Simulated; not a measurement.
# How long does CCSD(T) take for C2H4F2SeSi?

C2H4F2SeSi (SMILES FC1C[SiH](F)[Se]1) has 10 atoms, and is taken here as neutral and with spin multiplicity 1. A run at the CCSD(T)/def2-SVP level (126 basis functions) needed 35 s, on 2 threads of an Intel Xeon at 2.7 GHz. Every run below took under a minute.

Neighbour distances include: Si–Se 2.28 Å, C–Se 2.03 Å, Si–F 1.63 Å, Si–C 1.88 Å. Single points, run with an electronic-structure code. Each one ran with 2 threads of an Intel Xeon at 2.7 GHz.

| Method | Basis | Energy (hartree) | Correlation energy (hartree) | Wall time | Notes |
| --- | --- | --- | --- | --- | --- |
| MP2 | def2-TZVPP (270 functions) | −2967.14143 | −1.21758 | 12 s | 18 frozen orbitals |
| CCSD(T) | def2-SVP (126 functions) | −2966.20035 | −1.02714 | 35 s | 18 frozen orbitals |

No cost ratio is given, since the runs differ in settings.

Another geometry was used too. Neighbour distances include: Si–Se 2.28 Å, C–Se 2.01 Å, Si–F 1.61 Å, Si–C 1.90 Å. Single point, computed with an electronic-structure code. Settings: def2-SVP (126 functions); no search from other starts. r²SCAN-D4 took 2.4 s on 2 threads of an Intel Xeon at 2.7 GHz. Result: energy −2968.66375 hartree.

The CCSD(T)/def2-SVP run was launched with `dft run input.yaml --threads 2 --pin off --max-ram 4350MiB --events-out events.jsonl --progress --plain --runs-dir runs`.

Times are wall-clock times, each measured once on a host shared with other jobs, which makes it rough. The program was a development build of December 2026, and later builds may differ in speed. Unless noted, its times include a search for a lower state from other starts. The results hold for the settings shown, and need not be converged.
